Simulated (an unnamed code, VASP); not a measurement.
# What r²SCAN cost for Mg2TiTe4

The system is a crystal of composition Mg2TiTe4. A relaxation of cell and atoms at the r²SCAN+rVV10 level (7 atoms, 4×4×4 k mesh) needed 2.0 min in the unnamed code, on 4 threads of an Arm Neoverse N1.

Starting cell: 7 atoms, space group P-42m, edges of 6.258, 6.258 and 5.975 Å, angles of 90°, 33.42 Å³ per atom. Relaxation of cell and atoms, run with the unnamed code. Settings: plane waves to 500 eV with PAW; a 4×4×4 k mesh; no spin polarisation. r²SCAN+rVV10 took 2.0 min on 4 threads of an Arm Neoverse N1. Result: relaxed volume 34.18 Å³/atom, gap 1.09 eV.

The cell is the same as at the start above. Single point with forces, stress and fields on a grid, computed with VASP 6.6.1. Settings: plane waves to 600 eV with PAW (Mg, Te, Ti_sv); a 4×4×4 k mesh; no spin polarisation; PBEsol, with 1 MPI rank on an Intel Xeon. Result: gap 0.77 eV, pressure 0.0 GPa, largest force 0.010 eV/Å.

The r²SCAN+rVV10 run was launched with `dft run input.yaml --threads 4 --pin off --max-ram 4608MiB --backend cpu --events-out ev --progress --plain --runs-dir out`.

Times are wall-clock times, each measured once on a shared host, where other jobs can slow it. The unnamed code was a development build of December 2026, and later builds may differ in speed. Gaps are read on the k mesh, which can miss the band edges. Results belong to these settings; their convergence is not shown here.
